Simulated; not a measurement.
# What PBE and MP2 cost for C12H10S2

C12H10S2 (SMILES Sc1ccc(Sc2ccccc2)cc1) has 24 atoms, and is taken here as neutral and with spin multiplicity 1. A run at the MP2/def2-SVP level (254 basis functions) took 13 s, on 4 threads of an Arm Neoverse V1, building on an earlier run. Every run below took under a minute.

Neighbour distances: C–S 1.77 to 1.78 Å, C–C 1.40 to 1.41 Å, S–H 1.36 Å, C–H 1.10 Å. Single points, run with an electronic-structure code. Settings: no search from other starts; started from an earlier run. Hardware for each run: 4 threads of an Arm Neoverse V1.

| Method | Basis | Energy (hartree) | Correlation energy (hartree) | HOMO–LUMO gap (eV) | Dipole (D) | Wall time | Notes |
| --- | --- | --- | --- | --- | --- | --- | --- |
| LDA | def2-TZVP (506 functions) | −1252.88189 | – | 3.12 | – | 8.0 s |  |
| PBE-D4 | def2-TZVP (506 functions) | −1258.96233 | – | 3.19 | 1.65 | 15 s | also forces |
| r²SCAN-D4 | def2-TZVP (506 functions) | −1259.55477 | – | 3.49 | 1.74 | 26 s | also forces |
| HF | STO-3G (88 functions) | −1240.99947 | – | 12.47 | – | 1.1 s |  |
| B3LYP-D4 | def2-TZVP (506 functions) | −1259.95556 | – | 4.60 | – | 31 s |  |
| PBE0-D4 | def2-TZVP (506 functions) | −1259.05902 | – | 4.96 | – | 32 s |  |
| MP2 | def2-SVP (254 functions) | −1256.52405 | −1.82557 | – | – | 13 s | 22 frozen orbitals |

No ratio to PBE-D4/def2-TZVP is drawn for the higher levels, because of different settings or a start from an earlier run.

The MP2/def2-SVP run was launched with `dft run in.yaml --threads 4 --pin off --events-out ev --progress --plain --max-ram 9574MiB`.

Times are wall-clock times, each measured once on a shared host, where other jobs can slow it. The times of the program are those of a development build of December 2026. The results hold for the settings shown, and need not be converged.
